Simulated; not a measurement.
CH3BN2 at 7 levels of theory: results, times and hardware

CH3BN2 has 7 atoms, and is taken here with a charge of +1 and with spin multiplicity 2. A run at the MP2/def2-QZVPP level (318 basis functions) needed 38 s, on 2 threads of an Arm Neoverse V2. Every run below took under a minute.

Neighbour distances: C–N 1.20 to 1.22 Å, B–N 1.39 Å, N–H 1.01 Å, B–H 1.20 Å. Single points, computed with an electronic-structure code. Settings: unrestricted. Hardware for each run: 2 threads of an Arm Neoverse V2.

Method     Basis                       Energy (hartree)  Correlation energy (hartree)  Wall time  Notes
PBE-D4     def2-TZVPP (166 functions)  −173.74775        –                             3.3 s
r²SCAN-D4  def2-TZVPP (166 functions)  −173.85915        –                             7.0 s
B3LYP-D4   def2-TZVPP (166 functions)  −173.96758        –                             7.0 s
PBE0-D4    def2-TZVPP (166 functions)  −173.74152        –                             7.0 s
ωB97M-V    def2-TZVPP (166 functions)  −173.87806        –                             24 s
B2PLYP     def2-TZVPP (166 functions)  −173.80451        –                             16 s       4 frozen orbitals
MP2        def2-QZVPP (318 functions)  −173.54165        −0.60823                      38 s       4 frozen orbitals

No ratio to PBE-D4/def2-TZVPP is drawn for the higher levels, because of different settings or searches for a lower state. ⟨S²⟩ of the unrestricted determinant reaches 0.93, against 0.75 for a pure spin state.

The MP2/def2-QZVPP run was launched with:
    dft run in.yaml --threads 2 --pin off --events-out ev --progress --plain --max-ram 4352MiB

Each time is the wall time of a single run on a host shared with other jobs, which makes it rough. The times of the program are those of a development build of December 2026. Unless noted, its times include a search for a lower state from other starts. Results belong to these settings; their convergence is not shown here.
